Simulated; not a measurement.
# What r²SCAN and CCSD(T) cost for CH3InO

CH3InO has 6 atoms, and is taken here as neutral and with spin multiplicity 1. A run at the CCSD(T)/def2-TZVPP level (154 basis functions) took 32 s, on 2 threads of an Arm Neoverse V1. Every run below took under a minute.

Neighbour distances include: In–O 2.53 Å, In–C 2.27 Å, C–O 1.47 Å, O–H 0.96 Å. Single points, run with an electronic-structure code. Settings: core potential. Each run used 2 threads of an Arm Neoverse V1.

| Method | Basis | Energy (hartree) | Correlation energy (hartree) | HOMO–LUMO gap (eV) | Dipole (D) | Wall time | Notes |
| --- | --- | --- | --- | --- | --- | --- | --- |
| PBE0 | def2-TZVPD (160 functions) | −305.16166 | – | 4.04 | 1.04 | 3.3 s | also forces |
| CCSD(T) | def2-TZVPP (154 functions) | −304.42795 | −0.72167 | – | – | 32 s | 6 frozen orbitals |

No ratio is drawn from the two times, since the runs differ in settings.

Another geometry was used too. Neighbour distances include: In–O 2.20 Å, In–C 2.60 Å, C–O 1.53 Å, O–H 0.96 Å. Single point, computed with an electronic-structure code. Settings: def2-SVP (69 functions); no search from other starts; core potential. r²SCAN-D4 took 1.1 s on 2 threads of an Arm Neoverse V1. Result: energy −305.11114 hartree.

The CCSD(T)/def2-TZVPP run was launched with `dft run input.yaml --threads 2 --pin off --max-ram 4350MiB --events-out events.jsonl --progress --plain --runs-dir runs`.

Each time is the wall time of a single run on a shared host, where other jobs can slow it. The program was a development build of December 2026, and later builds may differ in speed. Unless noted, its times include a search for a lower state from other starts. The results hold for the settings shown, and need not be converged.
